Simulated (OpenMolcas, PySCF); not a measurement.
# CrF5: results and run times by method

CrF5 (SMILES [F][Cr]([F])([F])([F])[F]) has 6 atoms, and is taken here as neutral and with spin multiplicity 2. A run at the PBE0-D3(BJ)/ma-def2-SVP level (125 basis functions) finished in 1.9 min in PySCF, on 1 thread of an Arm Neoverse N1.

Neighbour distances: Cr–F 1.69 to 1.75 Å. Single point, run with PySCF 2.14.0 (with in-house routines). Settings: ma-def2-SVP (125 functions); unrestricted; density fitting. PBE0-D3(BJ) took 1.9 min on 1 thread of an Arm Neoverse N1. Result: energy −1542.53270 hartree, dipole 0.42 D.

Another geometry was used too. Neighbour distances: Cr–F 1.66 to 1.78 Å. Single point, run with OpenMolcas 26.06. Settings: ANO-RCC-MB (43 functions); restricted open-shell; DKH2; HF. Result: energy −1546.98884 hartree, dipole 0.98 D.

Times are wall-clock times, each measured once on a host shared with other jobs, which makes it rough. The results hold for the settings shown, and need not be converged.
